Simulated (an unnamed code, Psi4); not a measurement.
# VN2H3F2 at 13 levels of theory: results, times and hardware

VN2H3F2 (SMILES [NH]=[V]([NH2])([F])[F]) has 8 atoms, and is taken here as neutral and with spin multiplicity 1. A run at the CCSD(T)/def2-TZVPP level (230 basis functions) took 3.9 min in the unnamed code, on 4 threads of an Arm Neoverse V2.

Neighbour distances: V–F 1.74 Å, V–N 1.60 to 1.80 Å, N–H 1.01 Å. Single points, run with the unnamed code. Hardware for each run: 4 threads of an Arm Neoverse V2.

| Method | Basis | Energy (hartree) | Correlation energy (hartree) | HOMO–LUMO gap (eV) | Dipole (D) | Wall time | Notes |
| --- | --- | --- | --- | --- | --- | --- | --- |
| BLYP-D4 | def2-TZVPP (230 functions) | −1255.34038 | – | 3.72 | – | 2.0 s |  |
| revPBE-D4 | def2-TZVPP (230 functions) | −1255.14321 | – | 3.77 | – | 1.8 s |  |
| B97M-V | def2-TZVPP (230 functions) | −1254.97541 | – | 4.10 | – | 9.0 s |  |
| r²SCAN-D4 | def2-TZVPP (230 functions) | −1255.15105 | – | 4.07 | 3.00 | 4.5 s | also forces |
| HSE06-D4 | def2-TZVPP (230 functions) | −1254.73443 | – | 5.32 | – | 2.8 s |  |
| PBE0-D4 | def2-TZVPP (230 functions) | −1254.75588 | – | 6.12 | – | 2.6 s |  |
| ωB97X-V | def2-TZVPP (230 functions) | −1255.03155 | – | 10.84 | – | 7.5 s |  |
| B2PLYP | def2-TZVPP (230 functions) | −1254.96434 | – | – | – | 7.5 s | 9 frozen orbitals |
| MP2 | def2-QZVPP (411 functions) | −1254.28201 | −1.70649 | – | – | 54 s | 9 frozen orbitals |
| RPA@PBE | def2-TZVPP (230 functions) | −1254.69968 | −2.27552 | – | – | 8.0 s | 9 frozen orbitals |
| CCSD(T) | def2-TZVPP (230 functions) | −1254.14088 | −1.59682 | – | – | 3.9 min | 9 frozen orbitals |

With matching settings and hardware, B2PLYP/def2-TZVPP took about 3.7 times as long as BLYP-D4/def2-TZVPP, RPA@PBE/def2-TZVPP about 3.9 times and CCSD(T)/def2-TZVPP about 110 times. No ratio to BLYP-D4/def2-TZVPP is drawn for r²SCAN-D4/def2-TZVPP or MP2/def2-QZVPP, since the runs differ in settings.

Neighbour distances: V–F 1.74 Å, V–N 1.60 to 1.80 Å, N–H 1.01 Å. Single points, computed with Psi4 1.11. Settings: density fitting.

| Method | Basis | Energy (hartree) | Correlation energy (hartree) | HOMO–LUMO gap (eV) | Dipole (D) | Hardware | Notes |
| --- | --- | --- | --- | --- | --- | --- | --- |
| PBE-D4 | def2-TZVPP (230 functions) | −1254.79725 | – | 3.76 | 2.95 | 2 threads, Intel Xeon 6975P-C (Granite Rapids) |  |
| r²SCAN-D4 | def2-TZVPP (230 functions) | −1255.15094 | – | 4.08 | 3.03 | 2 threads, Intel Xeon 6975P-C (Granite Rapids) |  |
| ωB97M-V | def2-TZVPP (230 functions) | −1255.11449 | – | 10.74 | 3.16 | 2 threads, Intel Xeon 6975P-C (Granite Rapids) |  |
| MP2 | def2-QZVPP (411 functions) | −1254.28172 | −1.70633 | – | – | 2 threads, Intel Xeon at 2.5 GHz (Skylake/Cascade Lake) | 9 frozen orbitals; density fitting for correlation |

No ratio to PBE-D4/def2-TZVPP is drawn for r²SCAN-D4/def2-TZVPP, ωB97M-V/def2-TZVPP or MP2/def2-QZVPP, since the runs differ in hardware or settings.

The CCSD(T)/def2-TZVPP run was launched with `dft run in.yaml --threads 4 --pin off --events-out ev --progress --plain --max-ram 10444MiB`.

Each time is the wall time of a single run on a shared host, where other jobs can slow it. The unnamed code was a development build of December 2026, and later builds may differ in speed. Unless noted, its times include a search for a lower state from other starts. Results belong to these settings; their convergence is not shown here.
